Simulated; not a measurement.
# How long does PBE0 take for CH2OSSb?

CH2OSSb (SMILES [CH2+][O][Sb]=[S]) has 6 atoms, and is taken here with a charge of +1 and with spin multiplicity 3, which need not be its ground state. A run at the PBE0/def2-TZVPD level (197 basis functions) took 76 s, on 2 threads of an Intel Xeon at 2.5 GHz (Skylake/Cascade Lake). Every run below took under five minutes.

Neighbour distances: Sb–S 2.23 Å, Sb–O 2.46 Å, C–O 1.23 Å, C–H 1.12 Å. Single point, run with an electronic-structure code. Settings: def2-TZVPD (197 functions); unrestricted; core potential. PBE0 took 76 s on 2 threads of an Intel Xeon at 2.5 GHz (Skylake/Cascade Lake). Result: energy −752.43615 hartree.

Another geometry was used too. Neighbour distances: Sb–S 2.19 Å, Sb–O 2.38 Å, C–O 1.22 Å, C–H 1.11 Å. Single point, computed with an electronic-structure code. Settings: def2-SVP (82 functions); unrestricted; no search from other starts; core potential. r²SCAN-D4 took 11 s on 2 threads of an Intel Xeon at 2.5 GHz (Skylake/Cascade Lake). Result: energy −752.41635 hartree.

The PBE0/def2-TZVPD run was launched with `dft run input.yaml --threads 2 --pin off --max-ram 4350MiB --events-out events.jsonl --progress --plain --runs-dir runs`.

Times are wall-clock times, each measured once on a shared host, where other jobs can slow it. The times of the program are those of a development build of December 2026. Unless noted, its times include a search for a lower state from other starts. Results belong to these settings; their convergence is not shown here.
